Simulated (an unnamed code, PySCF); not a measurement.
# The cost of calculations on C5H9Br

C5H9Br (SMILES CC(C)=CCBr) has 15 atoms, and is taken here as neutral and with spin multiplicity 1. A run at the CCSD(T)/def2-SVP level (147 basis functions) finished in 40 s in the unnamed code, on 4 threads of an Arm Neoverse V1.

Neighbour distances: C–Br 1.98 Å, C–C 1.35 to 1.50 Å, C–H 1.10 Å. Single points, run with the unnamed code. Each run used 4 threads of an Arm Neoverse V1.

| Method | Basis | Energy (hartree) | Correlation energy (hartree) | Wall time | Notes |
| --- | --- | --- | --- | --- | --- |
| MP2 | def2-TZVPP (329 functions) | −2768.18215 | −1.12743 | 10 s | 14 frozen orbitals |
| CCSD(T) | def2-SVP (147 functions) | −2767.54743 | −1.02153 | 40 s | 14 frozen orbitals |

No ratio is drawn from the two times, since the runs differ in settings.

Another geometry was used too. Neighbour distances: C–Br 1.99 Å, C–C 1.33 to 1.50 Å, C–H 1.08 to 1.09 Å. TDDFT calculation with polarisability, run with PySCF 2.14.0 (with in-house routines). Settings: def2-SVPD (213 functions); density fitting; PBE0 (6 singlets and 2 triplets). Result: lowest singlet excitation 5.25 eV, HOMO–LUMO gap 6.15 eV.

Neighbour distances: C–Br 1.99 Å, C–C 1.33 to 1.50 Å, C–H 1.08 to 1.09 Å. Single point, computed with the unnamed code. Settings: def2-SVP (147 functions); no search from other starts. r²SCAN-D4 took 2.4 s on 4 threads of an Arm Neoverse V1. Result: energy −2769.50531 hartree.

The CCSD(T)/def2-SVP run was launched with `dft run input.yaml --threads 4 --pin off --max-ram 7830MiB --events-out events.jsonl --progress --plain --runs-dir runs`.

Times are wall-clock times, each measured once on a host shared with other jobs, which makes it rough. The unnamed code was a development build of December 2026, and later builds may differ in speed. Unless noted, its times include a search for a lower state from other starts. The results hold for the settings shown, and need not be converged.
